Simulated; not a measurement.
# The cost of calculations on C4H13InO

C4H13InO has 19 atoms, and is taken here with a charge of +1 and with spin multiplicity 2. A run at the PBE-QIDH/def2-TZVP level (283 basis functions) took 26 s, on 4 threads of an Arm Neoverse V2, building on an earlier run.

Neighbour distances include: In–O 2.40 Å, C–O 1.44 Å, C–C 1.52 Å, In–H 1.75 to 1.76 Å. Single points, run with an electronic-structure code. Settings: def2-TZVP (283 functions); unrestricted; no search from other starts; core potential. Each one ran with 4 threads of an Arm Neoverse V2.

| Method | Energy (hartree) | Wall time | Notes |
| --- | --- | --- | --- |
| PBE-D4 | −425.02416 | 9.0 s | started from an earlier run |
| PBE0-D4 | −425.04032 | 31 s |  |
| PBE-QIDH | −424.77061 | 26 s | 9 frozen orbitals; started from an earlier run |

No ratio to PBE-D4 is drawn for PBE0-D4 or PBE-QIDH, because of different settings or a start from an earlier run.

The PBE-QIDH run was launched with `dft run in.yaml --threads 4 --pin off --events-out ev --progress --plain --max-ram 4787MiB`.

Times are wall-clock times, each measured once on a shared host, where other jobs can slow it. The times of the program are those of a development build of December 2026. The results hold for the settings shown, and need not be converged.
